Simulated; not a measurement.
# Timings for CH3NaSSi: PBE and PBE0

CH3NaSSi has 7 atoms, and is taken here as neutral and with spin multiplicity 1. A geometry optimisation at the PBE0-D4/def2-TZVP level (155 basis functions) took 92 s, on 2 threads of an AMD EPYC 9R45 (Zen 5).

Neighbour distances at the start include: Na–Si 3.34 Å, C–S 1.57 Å, Si–C 1.80 Å, Na–C 2.74 Å. Geometry optimisation, run with an electronic-structure code. Settings: def2-TZVP (155 functions). PBE0-D4 took 92 s on 2 threads of an AMD EPYC 9R45 (Zen 5). Result: energy −889.44444 hartree, dipole 6.68 D.

Neighbour distances at the start include: Na–Si 2.88 Å, C–S 1.70 Å, Si–C 1.72 Å, Na–C 2.28 Å. Geometry optimisation, computed with an electronic-structure code. Settings: def2-SVP (80 functions). PBE-D4 took 17 s on 2 threads of an AMD EPYC 9R45 (Zen 5). Result: energy −888.97923 hartree, dipole 4.73 D.

The PBE0-D4/def2-TZVP run was launched with `dft run in.yaml --threads 2 --pin off --events-out ev --progress --plain --max-ram 4352MiB`.

Each time is the wall time of a single run on a host shared with other jobs, which makes it rough. The program was a development build of December 2026, and later builds may differ in speed. Unless noted, its times include a search for a lower state from other starts. The results hold for the settings shown, and need not be converged.
